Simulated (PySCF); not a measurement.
# C3H6BCl: results and run times by method

C3H6BCl (SMILES ClBC1CC1) has 11 atoms, and is taken here as neutral and with spin multiplicity 1. An NMR calculation at the B3LYP/pcSseg-2 level (271 basis functions) took 27 s in PySCF, on 1 thread of an Intel Xeon Platinum 8488C (Sapphire Rapids). Every run below took under a minute.

Neighbour distances include: B–Cl 1.76 Å, C–C 1.47 to 1.53 Å, B–C 1.53 Å, C–H 1.09 Å. NMR calculations, computed with PySCF 2.14.0 (with in-house routines). Settings: pcSseg-2 (271 functions); density fitting.

| Method | Mean C shielding (ppm) | Mean H shielding (ppm) | HOMO–LUMO gap (eV) | Wall time | Hardware |
| --- | --- | --- | --- | --- | --- |
| OPBE | 167.3 | 28.97 | 4.95 | 37 s | 1 thread, Intel Xeon Platinum 8488C (Sapphire Rapids) |
| PBE | 161.6 | 28.94 | 4.84 | 37 s | 1 thread, Intel Xeon Platinum 8488C (Sapphire Rapids) |
| B3LYP | 164.2 | 29.30 | 6.71 | 27 s | 1 thread, Intel Xeon Platinum 8488C (Sapphire Rapids) |
| PBE0 | 169.3 | 29.13 | 7.13 | 47 s | 1 thread, Arm Neoverse V1 |

With matching settings and hardware, B3LYP took about 0.74 times as long as PBE. A ratio under one can come from fewer iterations or a quieter host. No ratio to PBE is drawn for PBE0, since the runs differ in hardware.

Times are wall-clock times, each measured once on a shared host, where other jobs can slow it. Results belong to these settings; their convergence is not shown here.
